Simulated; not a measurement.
# The cost of calculations on CH3Al

CH3Al has 5 atoms, and is taken here with a charge of +1 and with spin multiplicity 2. A run at the CCSDT(Q)/cc-pVTZ level (106 basis functions) took 35 s, on one NVIDIA H100 GPU and 2 threads of an AMD EPYC 7R13 (Zen 3).

Neighbour distances: Al–C 1.89 Å, Al–H 1.58 Å, C–H 1.08 Å. Single points, run with an electronic-structure code. Settings: cc-pVTZ (106 functions); unrestricted.

| Method | Energy (hartree) | Correlation energy (hartree) | Wall time | Hardware | Notes |
| --- | --- | --- | --- | --- | --- |
| PBE | −281.67430 | – | 11 s | 1 × NVIDIA H100 + 2 threads, AMD EPYC 7R13 (Zen 3) |  |
| r²SCAN | −281.81930 | – | 19 s | 1 × NVIDIA H100 + 2 threads, AMD EPYC 7R13 (Zen 3) |  |
| HF | −281.12790 | – | 4.6 s | 1 thread, AMD EPYC 7R13 (Zen 3) |  |
| B3LYP | −281.89955 | – | 9.0 s | 1 × NVIDIA H100 + 2 threads, AMD EPYC 7R13 (Zen 3) |  |
| PBE0 | −281.69994 | – | 6.5 s | 1 × NVIDIA H100 + 2 threads, AMD EPYC 7R13 (Zen 3) |  |
| ωB97M-V | −281.82337 | – | 15 s | 1 × NVIDIA H100 + 2 threads, AMD EPYC 7R13 (Zen 3) |  |
| B2PLYP | −281.71333 | – | 12 s | 1 × NVIDIA H100 + 2 threads, AMD EPYC 7R13 (Zen 3) | 6 frozen orbitals |
| RPA@PBE | −281.49022 | −0.40746 | 36 s | 1 × NVIDIA H100 + 2 threads, AMD EPYC 7R13 (Zen 3) | 6 frozen orbitals |
| CCSD(T) | −281.34097 | −0.21307 | 12 s | 1 × NVIDIA H100 + 2 threads, AMD EPYC 7R13 (Zen 3) | 6 frozen orbitals |
| CCSDT(Q) | −281.34324 | −0.21534 | 35 s | 1 × NVIDIA H100 + 2 threads, AMD EPYC 7R13 (Zen 3) | 6 frozen orbitals |

No ratio to PBE is drawn for the higher levels, because of searches for a lower state. ⟨S²⟩ of the unrestricted determinant reaches 0.94, against 0.75 for a pure spin state. CCSDT(Q) lies 2.27 millihartree below CCSD(T). The T1 diagnostic reaches 0.049, so coupled cluster is less dependable here than usual.

The CCSDT(Q) run was launched with `dft run in.yaml --threads 2 --pin off --events-out ev --progress --plain --max-ram 24576MiB --backend cuda --devices 0, --max-vram 18GiB`.

Times are wall-clock times, each measured once on a shared host, where other jobs can slow it. Other jobs may have used the GPU too. The program was a development build of December 2026, and later builds may differ in speed. Unless noted, its times include a search for a lower state from other starts. Results belong to these settings; their convergence is not shown here.
